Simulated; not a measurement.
Timings for LuLaAs2: PBE, HSE06 and more

The system is a crystal of composition LuLaAs2. A run at the HSE06 level (4 atoms, 4×4×4 k mesh) finished in 75 s, on 4 threads of an Arm Neoverse N1. Every run below took under five minutes.

Cell: 4 atoms, space group R-3m, edges of 7.260 Å, angles of 33.7°, 26.20 Å³ per atom. Single points with forces and stress, run with an electronic-structure code. Settings: no spin polarisation.

Method  Basis        k mesh  Gap (eV)  Pressure (GPa)  Largest force (eV/Å)  Wall time  Hardware                    Notes
PBE     PAW, 420 eV  6×6×6   none      0.3             0.046                 6.1 s      4 threads, Arm Neoverse N1  also fields on a grid
r²SCAN  PAW, 500 eV  6×6×6   none      0.0             0.000                 27 s       2 threads, Arm Neoverse N1
HSE06   PAW, 420 eV  4×4×4   none      0.0             0.086                 75 s       4 threads, Arm Neoverse N1

No ratio to PBE is drawn for r²SCAN or HSE06, since the runs differ in hardware or settings.

The HSE06 run was launched with:
    dft run input.yaml --threads 4 --pin off --max-ram 3686MiB --backend cpu --events-out ev --progress --plain --runs-dir out

Times are wall-clock times, each measured once on a host shared with other jobs, which makes it rough. The program was a development build of December 2026, and later builds may differ in speed. The results hold for the settings shown, and need not be converged.
